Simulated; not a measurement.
# The cost of calculations on YB6

The system is a crystal of composition YB6. A run at the r²SCAN level (7 atoms, 8×8×10 k mesh) needed 49 s, on 1 thread of an Arm Neoverse V1. Every run below took under five minutes.

Cell: 7 atoms, space group Cmm2, edges of 4.608, 4.608 and 3.382 Å, angles of 90°, 90° and 102.8°, 10.00 Å³ per atom. Single points with forces and stress, run with an electronic-structure code. Settings: an 8×8×10 k mesh; no spin polarisation. Each run used 1 thread of an Arm Neoverse V1.
- PBE (plane waves to 420 eV with PAW; also bands on a path, DOS, Bader charges, populations and fields on a grid): 3.2 min; no gap, pressure 0.0 GPa, largest force 0.004 eV/Å
- r²SCAN (plane waves to 500 eV with PAW): 49 s; no gap, pressure −0.2 GPa, largest force 0.150 eV/Å

No ratio is drawn from the two times, since the runs differ in settings.

The r²SCAN run was launched with `dft run input.yaml --threads 1 --pin off --max-ram 2560MiB --backend cpu --events-out ev --progress --plain --runs-dir out`.

Each time is the wall time of a single run on a host shared with other jobs, which makes it rough. The program was a development build of December 2026, and later builds may differ in speed. Results belong to these settings; their convergence is not shown here.
